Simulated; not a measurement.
# Timings for CH6NNaOSi: HF and r²SCAN

CH6NNaOSi has 11 atoms, and is taken here as neutral and with spin multiplicity 1. A run at the r²SCAN-D4/def2-SVP level (105 basis functions) took 2.7 s, on 2 threads of an Arm Neoverse V1. Every run below took under ten seconds.

Neighbour distances include: Na–Si 2.70 Å, Si–O 1.68 Å, Si–N 1.75 Å, Na–O 2.64 Å. Single points, run with an electronic-structure code. Hardware for each run: 2 threads of an Arm Neoverse V1.
- r²SCAN-D4 (def2-SVP, 105 functions; no search from other starts): 2.7 s; energy −623.07819 hartree
- HF (STO-3G, 39 functions): 0.16 s; energy −613.90814 hartree

No ratio is drawn from the two times, since the runs differ in settings.

The r²SCAN-D4/def2-SVP run was launched with `dft run input.yaml --threads 2 --pin off --max-ram 4350MiB --events-out events.jsonl --progress --plain --runs-dir runs`.

Each time is the wall time of a single run on a host shared with other jobs, which makes it rough. The program was a development build of December 2026, and later builds may differ in speed. Unless noted, its times include a search for a lower state from other starts. The results hold for the settings shown, and need not be converged.
